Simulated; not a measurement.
# What r²SCAN and CCSD(T) cost for Si3H7OF

Si3H7OF (SMILES O[SiH2][SiH](F)[SiH3]) has 12 atoms, and is taken here as neutral and with spin multiplicity 1. A run at the CCSD(T)/def2-SVP level (117 basis functions) took 7.5 s, on 2 threads of an Intel Xeon 6975P-C (Granite Rapids). Every run below took under ten seconds.

Neighbour distances include: Si–Si 2.35 to 2.36 Å, Si–F 1.65 Å, Si–O 1.68 Å, Si–H 1.49 to 1.50 Å. Single points, computed with an electronic-structure code. Each run used 2 threads of an Intel Xeon 6975P-C (Granite Rapids).

| Method | Basis | Energy (hartree) | Correlation energy (hartree) | Wall time | Notes |
| --- | --- | --- | --- | --- | --- |
| MP2 | def2-TZVPP (286 functions) | −1046.24767 | −0.86106 | 6.0 s | 17 frozen orbitals |
| CCSD(T) | def2-SVP (117 functions) | −1045.58495 | −0.74495 | 7.5 s | 17 frozen orbitals |

No cost ratio is given, since the runs differ in settings.

Another geometry was used too. Neighbour distances include: Si–Si 2.30 to 2.32 Å, Si–F 1.64 Å, Si–O 1.63 Å, Si–H 1.47 Å. Single point, computed with an electronic-structure code. Settings: def2-SVP (117 functions); no search from other starts. r²SCAN-D4 took 1.3 s on 2 threads of an Intel Xeon 6975P-C (Granite Rapids). Result: energy −1047.24747 hartree, HOMO–LUMO gap 5.33 eV.

The CCSD(T)/def2-SVP run was launched with `dft run input.yaml --threads 2 --pin off --max-ram 5220MiB --events-out events.jsonl --progress --plain --runs-dir runs`.

Each time is the wall time of a single run on a shared host, where other jobs can slow it. The times of the program are those of a development build of December 2026. Unless noted, its times include a search for a lower state from other starts. The results hold for the settings shown, and need not be converged.
